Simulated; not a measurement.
# Al48PO70: results and run times by method

The system is a supercell of composition Al48PO70 with a charge of +2 per cell. A run at the HSE06 level (119 atoms, 1×1×1 k mesh) needed 71 s, on one NVIDIA H100 GPU and 4 threads of an AMD EPYC 7R13 (Zen 3).

Cell: 119 atoms, edges of 9.548, 9.548 and 13.014 Å, angles of 90°, 90° and 120°, 8.63 Å³ per atom. Single points with forces, populations and analysis of states, run with an electronic-structure code. Settings: spin-polarised. Hardware for each run: one NVIDIA H100 GPU and 4 threads of an AMD EPYC 7R13 (Zen 3).
- PBE (plane waves to 420 eV with PAW; 1×1×1 shifted mesh; symmetry off): 10 s; gap 0.78 eV, largest force 0.094 eV/Å, net moment 1.00 μB
- PBEsol (plane waves to 420 eV with PAW; 1×1×1 mesh): 9.1 s; gap 0.69 eV, largest force 0.092 eV/Å, net moment 1.00 μB
- r²SCAN (plane waves to 500 eV with PAW; 1×1×1 shifted mesh; symmetry off): 16 s; gap 1.32 eV, largest force 0.268 eV/Å, net moment 1.00 μB
- HSE06 (plane waves to 420 eV with PAW; 1×1×1 mesh): 71 s; gap 2.05 eV, largest force 0.383 eV/Å, net moment 1.00 μB

No ratio to PBE is drawn for r²SCAN or HSE06, since the runs differ in settings. From PBEsol to HSE06 the gap goes from 0.69 to 2.05 eV.

The HSE06 run was launched with `dft run in.yaml --threads 4 --pin off --max-ram 61750MiB --runs-dir r --events-out ev --progress --plain --backend cuda --devices 0, --max-vram 37GiB`.

Times are wall-clock times, each measured once on a host shared with other jobs, which makes it rough. Other jobs may have used the GPU too. The program was a development build of December 2026, and later builds may differ in speed. With spin, its times can include a search for a lower state. Gaps lie between the cell's highest filled and lowest empty level on the k mesh. The 1×1×1 mesh is coarse, and a denser one would cost more. The results hold for the settings shown, and need not be converged.
